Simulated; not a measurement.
How long does PBE0 take for ScSi2H7O3?

ScSi2H7O3 has 13 atoms, and is taken here with a charge of −1 and with spin multiplicity 2. A run at the PBE0/def2-SVPD level (207 basis functions) finished in 11 s, on 2 threads of an Arm Neoverse V2.

Neighbour distances: Sc–O 1.84 to 1.89 Å, Si–O 1.65 Å, Si–H 1.50 Å, O–H 0.96 Å. Single point, computed with an electronic-structure code. Settings: def2-SVPD (207 functions); unrestricted; no search from other starts. PBE0 took 11 s on 2 threads of an Arm Neoverse V2. Result: energy −1568.74668 hartree.

Another geometry was used too. Neighbour distances: Sc–O 1.86 to 1.89 Å, Si–O 1.63 Å, Si–H 1.49 Å, O–H 0.95 Å. Single point, computed with an electronic-structure code. Settings: aug-cc-pVDZ (245 functions); unrestricted. B97M-V took 55 s on 8 threads of an Intel Xeon at 2.5 GHz. Result: energy −1569.49149 hartree.

The PBE0/def2-SVPD run was launched with:
    dft run input.yaml --threads 2 --pin off --max-ram 6090MiB --events-out events.jsonl --progress --plain --runs-dir runs

Times are wall-clock times, each measured once on a shared host, where other jobs can slow it. The program was a development build of December 2026, and later builds may differ in speed. Unless noted, its times include a search for a lower state from other starts. Results belong to these settings; their convergence is not shown here.
